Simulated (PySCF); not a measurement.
# Timings for CH9AsSSi2: WP04 and PBE0

CH9AsSSi2 (SMILES CS[SiH2][AsH][SiH3]) has 14 atoms, and is taken here as neutral and with spin multiplicity 1. An NMR calculation at the PBE0/pcSseg-1 level (175 basis functions) took 29 s in PySCF, on 1 thread of an Intel Xeon Platinum 8488C (Sapphire Rapids).

Neighbour distances include: Si–As 2.32 to 2.33 Å, Si–S 2.16 Å, C–S 1.82 Å, As–H 1.50 Å. NMR calculations with field gradients, run with PySCF 2.14.0 (with in-house routines). Settings: pcSseg-1 (175 functions); density fitting. Each run used 1 thread of an Intel Xeon Platinum 8488C (Sapphire Rapids).

| Method | Mean C shielding (ppm) | Mean H shielding (ppm) | HOMO–LUMO gap (eV) | Wall time |
| --- | --- | --- | --- | --- |
| PBE0 | 171.3 | 28.33 | 6.49 | 29 s |
| WP04 | 156.7 | 29.04 | 5.76 | 27 s |

No ratio is drawn from the two times, since the runs differ in settings.

Times are wall-clock times, each measured once on a host shared with other jobs, which makes it rough. The results hold for the settings shown, and need not be converged.
